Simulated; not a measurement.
# C5H8 at 2 levels of theory: results, times and hardware

C5H8 has 13 atoms, and is taken here with a charge of +1 and with spin multiplicity 2. A run at the r²SCAN-D4/def2-SVP level (110 basis functions) finished in 3.9 s, on 2 threads of an Arm Neoverse V1. Every run below took under ten seconds.

Neighbour distances: C–C 1.45 to 1.64 Å, C–H 1.08 to 1.10 Å. Single points, run with an electronic-structure code. Settings: unrestricted. Hardware for each run: 2 threads of an Arm Neoverse V1.
- r²SCAN-D4 (def2-SVP, 110 functions; no search from other starts): 3.9 s; energy −194.70698 hartree
- HF (STO-3G, 33 functions): 0.20 s; energy −191.36967 hartree

No cost ratio is given, since the runs differ in settings.

The r²SCAN-D4/def2-SVP run was launched with `dft run input.yaml --threads 2 --pin off --max-ram 4350MiB --events-out events.jsonl --progress --plain --runs-dir runs`.

Each time is the wall time of a single run on a host shared with other jobs, which makes it rough. The times of the program are those of a development build of December 2026. Unless noted, its times include a search for a lower state from other starts. Results belong to these settings; their convergence is not shown here.
